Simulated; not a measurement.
# C2H5CuOSi at 2 levels of theory: results, times and hardware

C2H5CuOSi (SMILES CC[Si](=O)[Cu]) has 10 atoms, and is taken here as neutral and with spin multiplicity 3, which need not be its ground state. A run at the PBE0/def2-TZVPD level (250 basis functions) needed 1.9 min, on 2 threads of an Arm Neoverse V1. Every run below took under five minutes.

Neighbour distances include: Cu–Si 2.21 Å, Si–O 1.56 Å, Si–C 1.91 Å, C–C 1.53 Å. Single point, run with an electronic-structure code. Settings: def2-TZVPD (250 functions); unrestricted. PBE0 took 1.9 min on 2 threads of an Arm Neoverse V1. Result: energy −2083.91640 hartree.

Another geometry was used too. Neighbour distances include: Cu–Si 2.24 Å, Si–O 1.52 Å, Si–C 1.94 Å, C–C 1.52 Å. Single point, run with an electronic-structure code. Settings: def2-SVP (116 functions); unrestricted; no search from other starts. r²SCAN-D4 took 6.9 s on 2 threads of an Arm Neoverse V1. Result: energy −2083.81138 hartree.

The PBE0/def2-TZVPD run was launched with `dft run input.yaml --threads 2 --pin off --max-ram 4350MiB --events-out events.jsonl --progress --plain --runs-dir runs`.

Times are wall-clock times, each measured once on a shared host, where other jobs can slow it. The times of the program are those of a development build of December 2026. Unless noted, its times include a search for a lower state from other starts. The results hold for the settings shown, and need not be converged.
